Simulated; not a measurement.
# C3HBF: results and run times by method

C3HBF has 6 atoms, and is taken here as neutral and with spin multiplicity 2. A run at the MP2/def2-TZVPP level (169 basis functions) took 5.7 s, on 1 thread of an Arm Neoverse V1. Every run below took under a minute.

Neighbour distances: B–F 1.30 Å, C–C 1.30 to 1.39 Å, B–C 1.46 to 1.96 Å, C–H 1.08 Å. Single points, run with an electronic-structure code. Settings: unrestricted. Each one ran with 1 thread of an Arm Neoverse V1.
- PBE0 (def2-TZVPD, 197 functions; also forces): 15 s; energy −239.28835 hartree, dipole 3.52 D
- MP2 (def2-TZVPP, 169 functions; 5 frozen orbitals): 5.7 s; energy −239.02144 hartree, correlation energy −0.74626 hartree
- CCSD(T) (def2-SVP, 75 functions; 5 frozen orbitals): 14 s; energy −238.64447 hartree, correlation energy −0.65316 hartree

No ratio to PBE0/def2-TZVPD is drawn for MP2/def2-TZVPP or CCSD(T)/def2-SVP, since the runs differ in settings.

The MP2/def2-TZVPP run was launched with `dft run input.yaml --threads 1 --pin off --max-ram 2610MiB --events-out events.jsonl --progress --plain --runs-dir runs`.

Each time is the wall time of a single run on a host shared with other jobs, which makes it rough. The times of the program are those of a development build of December 2026. Unless noted, its times include a search for a lower state from other starts. The results hold for the settings shown, and need not be converged.
